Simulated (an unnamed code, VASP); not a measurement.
# The cost of calculations on Hf7GaO15

The system is a supercell of composition Hf7GaO15 with a charge of −1 per cell. A run at the HSE06 level (23 atoms, 1×1×1 shifted k mesh) finished in 24 s in the unnamed code, on 8 threads of an Intel Xeon Platinum 8259CL (Cascade Lake), building on an earlier run.

Cell: 23 atoms, edges of 7.471, 6.784 and 7.336 Å, angles of 63.8°, 65.7° and 61.7°, 12.35 Å³ per atom. Single points with forces, run with the unnamed code. Settings: a 1×1×1 shifted k mesh; no spin polarisation. Each run used 8 threads of an Intel Xeon Platinum 8259CL (Cascade Lake).

| Method | Basis | Gap (eV) | Largest force (eV/Å) | Wall time | Notes |
| --- | --- | --- | --- | --- | --- |
| PBE | PAW (an earlier set), 550 eV | 3.29 | 0.027 | 3.6 s |  |
| r²SCAN | PAW (an earlier set), 500 eV | 3.68 | 0.474 | 4.5 s |  |
| HSE06 | PAW (an earlier set), 420 eV | 4.47 | 0.584 | 24 s | started from an earlier run; also populations and analysis of states |

No ratio to PBE is drawn for r²SCAN or HSE06, since the runs differ in settings. At one k point in this cell, the results of HSE06 may be off.

The cell is the same as above. Single points with forces and stress, computed with VASP 6.6.1. Settings: a 1×1×1 shifted k mesh; no spin polarisation. Each one ran with 1 MPI rank on an Intel Xeon (Emerald Rapids).

| Method | Basis | Largest force (eV/Å) | Notes |
| --- | --- | --- | --- |
| PBE | PAW (Ga_d, Hf_pv, O), 520 eV | 0.277 |  |
| r²SCAN | PAW (Ga_d, Hf_pv, O), 580 eV | 0.407 | symmetry off |
| HSE06 | PAW (Ga_d, Hf_pv, O), 520 eV | 0.528 | PRECFOCK = Fast; symmetry off |

The HSE06 (unnamed code) run was launched with `dft run input.yaml --threads 8 --pin off --max-ram 18841MiB --backend cpu --events-out ev --progress --plain --runs-dir out`.

Times are wall-clock times, each measured once on a shared host, where other jobs can slow it. The times of the unnamed code are those of a development build of December 2026. Gaps lie between the cell's highest filled and lowest empty level on the k mesh. The 1×1×1 mesh is coarse, and a denser one would cost more. The results hold for the settings shown, and need not be converged.
